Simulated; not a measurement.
What PBE0 and CCSD(T) cost for GaNH3SeF2

GaNH3SeF2 (SMILES [NH3+][Se][Ga]([F])[F]) has 8 atoms, and is taken here with a charge of +1 and with spin multiplicity 1. A run at the CCSD(T)/def2-SVP level (121 basis functions) took 30 s, on 2 threads of an Arm Neoverse V1.

Neighbour distances: Ga–Se 2.35 Å, N–Se 1.97 Å, Ga–F 1.71 to 1.77 Å, N–H 1.03 to 1.05 Å. Single points, computed with an electronic-structure code. Each run used 2 threads of an Arm Neoverse V1.

Method   Basis                       Energy (hartree)  Correlation energy (hartree)  HOMO–LUMO gap (eV)  Wall time  Notes
PBE0     def2-TZVPD (255 functions)  −4581.82098       –                             5.47                16 s       also forces
MP2      def2-TZVPP (231 functions)  −4579.34600       −1.19959                      –                   9.0 s      21 frozen orbitals
CCSD(T)  def2-SVP (121 functions)    −4578.29195       −1.01716                      –                   30 s       21 frozen orbitals

No ratio to PBE0/def2-TZVPD is drawn for MP2/def2-TZVPP or CCSD(T)/def2-SVP, since the runs differ in settings.

The CCSD(T)/def2-SVP run was launched with:
    dft run input.yaml --threads 2 --pin off --max-ram 4350MiB --events-out events.jsonl --progress --plain --runs-dir runs

Times are wall-clock times, each measured once on a shared host, where other jobs can slow it. The program was a development build of December 2026, and later builds may differ in speed. Unless noted, its times include a search for a lower state from other starts. Results belong to these settings; their convergence is not shown here.
